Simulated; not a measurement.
# Timings for Au3I2: PBE, RPA@PBE and more

Au3I2 has 5 atoms, and is taken here as neutral and with spin multiplicity 2. A run at the RPA@PBE/def2-TZVP level (220 basis functions) finished in 16 s, on 4 threads of an Intel Xeon at 2.6 GHz, building on an earlier run. Every run below took under a minute.

Neighbour distances: Au–Au 2.57 to 2.75 Å, Au–I 2.57 to 2.71 Å. Single points, computed with an electronic-structure code. Settings: def2-TZVP (220 functions); unrestricted; no search from other starts; core potential; started from an earlier run. Each one ran with 4 threads of an Intel Xeon at 2.6 GHz.

| Method | Energy (hartree) | Correlation energy (hartree) | Dipole (D) | Wall time | Notes |
| --- | --- | --- | --- | --- | --- |
| PBE-D4 | −1002.88587 | – | 0.60 | 6.5 s | also forces |
| revPBE-D4 | −1003.12573 | – | – | 6.5 s |  |
| r²SCAN-D4 | −1003.18078 | – | – | 12 s |  |
| HSE06-D4 | −1002.77730 | – | – | 11 s |  |
| PBE0-D4 | −1002.78024 | – | – | 12 s |  |
| ωB97M-V | −1002.44936 | – | – | 51 s |  |
| MP2 | −1000.09086 | −2.26640 | – | 11 s | 8 frozen orbitals |
| RPA@PBE | −1000.57335 | −2.88286 | – | 16 s | 8 frozen orbitals |

No ratio to PBE-D4 is drawn for the higher levels, since the runs differ in settings.

The RPA@PBE run was launched with `dft run in.yaml --threads 4 --pin off --events-out ev --progress --plain --max-ram 4787MiB`.

Each time is the wall time of a single run on a shared host, where other jobs can slow it. The times of the program are those of a development build of December 2026. The results hold for the settings shown, and need not be converged.
